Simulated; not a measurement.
# How long does r²SCAN take for CH2B2BrLi?

CH2B2BrLi has 7 atoms, and is taken here as neutral and with spin multiplicity 1. A run at the r²SCAN-D4/def2-SVP level (93 basis functions) finished in 1.6 s, on 1 thread of an Intel Xeon 6975P-C (Granite Rapids).

Neighbour distances include: B–Br 1.96 Å, Li–Br 2.60 Å, B–C 1.42 to 1.49 Å, Li–B 1.98 Å. Single points, computed with an electronic-structure code. Each one ran with 1 thread of an Intel Xeon 6975P-C (Granite Rapids).
- r²SCAN-D4 (def2-SVP, 93 functions; no search from other starts): 1.6 s; energy −2670.20428 hartree
- HF (STO-3G, 40 functions): 0.20 s; energy −2639.30732 hartree

No ratio is drawn from the two times, since the runs differ in settings.

The r²SCAN-D4/def2-SVP run was launched with `dft run input.yaml --threads 1 --pin off --max-ram 2610MiB --events-out events.jsonl --progress --plain --runs-dir runs`.

Each time is the wall time of a single run on a host shared with other jobs, which makes it rough. The times of the program are those of a development build of December 2026. Unless noted, its times include a search for a lower state from other starts. The results hold for the settings shown, and need not be converged.
